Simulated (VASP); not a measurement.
# What RPBE and r²SCAN cost for BaGe4

The system is a crystal of composition BaGe4. A run at the r²SCAN level (5 atoms, 4×4×4 k mesh) finished in 3.5 min in VASP, with 1 MPI rank on an Intel Xeon.

Cell: 5 atoms, space group I4/mmm, edges of 4.582, 4.582 and 6.323 Å, angles of 68.8°, 68.8° and 90°, 22.80 Å³ per atom. Single points with forces and stress, run with VASP 6.6.1. Settings: a 4×4×4 k mesh; no spin polarisation. Each one ran with 1 MPI rank on an Intel Xeon.

| Method | Basis | Gap (eV) | Pressure (GPa) | Largest force (eV/Å) | Wall time | Notes |
| --- | --- | --- | --- | --- | --- | --- |
| RPBE | PAW (Ba_sv, Ge_d), 500 eV | none | 7.0 | 0.199 | 43 s | also fields on a grid |
| r²SCAN | PAW (Ba_sv, Ge_d), 550 eV | none | 4.1 | 0.477 | 3.5 min |  |

No cost ratio is given, since the runs differ in settings. The time of r²SCAN includes a first step with PBE, which took 63 s.

Each step of the r²SCAN run was launched with `mpirun -np 1 vasp_std > vasp.out`.

Times are wall-clock times, each measured once on a host shared with other jobs, which makes it rough. The results hold for the settings shown, and need not be converged.
